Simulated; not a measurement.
# How long does r²SCAN take for C2HLiN?

C2HLiN (SMILES [Li][C]=[N+]=[CH-]) has 5 atoms, and is taken here as neutral and with spin multiplicity 2. A run at the r²SCAN-D4/def2-SVP level (56 basis functions) finished in 2.8 s, on 1 thread of an Arm Neoverse V1. Every run below took under ten seconds.

Neighbour distances: C–N 1.21 to 1.25 Å, Li–C 1.84 Å, C–H 1.08 Å. Single points, run with an electronic-structure code. Settings: unrestricted. Hardware for each run: 1 thread of an Arm Neoverse V1.

| Method | Basis | Energy (hartree) | Wall time | Notes |
| --- | --- | --- | --- | --- |
| r²SCAN-D4 | def2-SVP (56 functions) | −138.77135 | 2.8 s | no search from other starts |
| HF | STO-3G (21 functions) | −136.29758 | 0.58 s |  |

No ratio is drawn from the two times, since the runs differ in settings. ⟨S²⟩ of the unrestricted determinant reaches 2.02, against 0.75 for a pure spin state.

The r²SCAN-D4/def2-SVP run was launched with `dft run input.yaml --threads 1 --pin off --max-ram 2610MiB --events-out events.jsonl --progress --plain --runs-dir runs`.

Each time is the wall time of a single run on a shared host, where other jobs can slow it. The program was a development build of December 2026, and later builds may differ in speed. Unless noted, its times include a search for a lower state from other starts. The results hold for the settings shown, and need not be converged.
